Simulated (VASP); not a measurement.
# The cost of calculations on Ge2Si3H4

The system is a slab of composition Ge2Si3H4. A run at the HSE06 level (9 atoms, 6×6×1 k mesh) took 17 min in VASP, on one NVIDIA H100 GPU and 1 MPI rank on an AMD EPYC 7R13 (Zen 3).

Cell: 9 atoms, edges of 3.917, 3.917 and 37.800 Å, angles of 90°. Single points with forces and stress, run with VASP 6.6.1. Settings: plane waves to 520 eV with PAW (Ge_d, H, Si); no spin polarisation. Each one ran with one NVIDIA H100 GPU and 1 MPI rank on an AMD EPYC 7R13 (Zen 3).
- PBEsol (4×4×1 mesh): 20 s; gap 1.75 eV, largest force 0.019 eV/Å
- HSE06 (6×6×1 mesh; PRECFOCK = Fast; also fields on a grid): 17 min; gap 2.51 eV, largest force 0.414 eV/Å

No cost ratio is given, since the runs differ in settings. The time of HSE06 includes a first step with PBE, which took 42 s.

Each step of the HSE06 run was launched with `mpirun -np 1 vasp_std > vasp.out`.

Times are wall-clock times, each measured once on a host shared with other jobs, which makes it rough. Other jobs may have used the GPU too. Gaps lie between the cell's highest filled and lowest empty level on the k mesh. The results hold for the settings shown, and need not be converged.
